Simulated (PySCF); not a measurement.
# Timings for C5H9ClO2: PBE0 and B3LYP

C5H9ClO2 (SMILES CC(=O)OCCCCl) has 17 atoms, and is taken here as neutral and with spin multiplicity 1. A run at the B3LYP-D3(BJ)/ma-def2-SVP level (193 basis functions) took 8.5 s in PySCF, on 1 thread of an Arm Neoverse V1. Every run below took under a minute.

Neighbour distances: C–Cl 1.80 Å, C–O 1.21 to 1.43 Å, C–C 1.50 to 1.52 Å, C–H 1.10 Å. NMR calculation, run with PySCF 2.14.0 (with in-house routines). Settings: pcSseg-1 (188 functions); density fitting. PBE0 took 25 s on 1 thread of an Arm Neoverse V1. Result: mean C shielding 117.2 ppm, mean H shielding 28.49 ppm, HOMO–LUMO gap 8.28 eV.

The geometry is the same as above. Single point, computed with PySCF 2.14.0 (with in-house routines). Settings: ma-def2-SVP (193 functions); density fitting; continuum solvent, dimethylsulfoxide. B3LYP-D3(BJ) took 8.5 s on 1 thread of an Arm Neoverse V1. Result: energy −806.28891 hartree, HOMO–LUMO gap 7.80 eV, dipole 1.54 D.

Times are wall-clock times, each measured once on a shared host, where other jobs can slow it. Results belong to these settings; their convergence is not shown here.
